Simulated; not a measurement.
# What PBE and CCSD(T) cost for C2H8AlN

C2H8AlN has 12 atoms, and is taken here as neutral and with spin multiplicity 1. A run at the CCSD(T)/def2-TZVPP level (247 basis functions) needed 67 s, on 4 threads of an Arm Neoverse V2. Every run below took under five minutes.

Neighbour distances: Al–N 1.77 Å, C–N 1.44 Å, Al–H 1.58 Å, C–H 1.09 to 1.10 Å. The geometry need not be a minimum. Single points, computed with an electronic-structure code. Hardware for each run: 4 threads of an Arm Neoverse V2.

| Method | Basis | Energy (hartree) | Correlation energy (hartree) | HOMO–LUMO gap (eV) | Wall time | Notes |
| --- | --- | --- | --- | --- | --- | --- |
| LDA | def2-TZVPP (247 functions) | −375.98402 | – | – | 0.90 s |  |
| PBE-D4 | def2-TZVPP (247 functions) | −377.95144 | – | – | 1.6 s |  |
| B97M-V | def2-TZVPP (247 functions) | −378.21105 | – | – | 7.0 s |  |
| r²SCAN-D4 | def2-TZVPP (247 functions) | −378.15993 | – | – | 3.1 s |  |
| HF | STO-3G (32 functions) | −372.24073 | – | – | 0.10 s |  |
| B3LYP-D4 | def2-TZVPP (247 functions) | −378.31812 | – | – | 1.6 s |  |
| PBE0-D4 | def2-TZVPP (247 functions) | −377.99428 | – | 5.72 | 2.0 s |  |
| ωB97M-V | def2-TZVPP (247 functions) | −378.17539 | – | – | 6.0 s |  |
| B2PLYP | def2-TZVPP (247 functions) | −378.03065 | – | – | 3.6 s | 8 frozen orbitals |
| MP2 | def2-QZVPP (481 functions) | −377.53491 | −0.69570 | – | 15 s | 8 frozen orbitals |
| RPA@PBE | def2-TZVPP (247 functions) | −377.90562 | −1.12690 | – | 4.0 s | 8 frozen orbitals |
| CCSD(T) | def2-TZVPP (247 functions) | −377.54960 | −0.72450 | – | 67 s | 8 frozen orbitals |

At the same numerical settings on the same kind of machine, B2PLYP/def2-TZVPP took about 2.3 times as long as PBE-D4/def2-TZVPP, RPA@PBE/def2-TZVPP about 2.5 times and CCSD(T)/def2-TZVPP about 42 times. No ratio to PBE-D4/def2-TZVPP is drawn for MP2/def2-QZVPP, since the runs differ in settings.

The CCSD(T)/def2-TZVPP run was launched with `dft run in.yaml --threads 4 --pin off --events-out ev --progress --plain --max-ram 9574MiB`.

Times are wall-clock times, each measured once on a host shared with other jobs, which makes it rough. The times of the program are those of a development build of December 2026. Unless noted, its times include a search for a lower state from other starts. The results hold for the settings shown, and need not be converged.
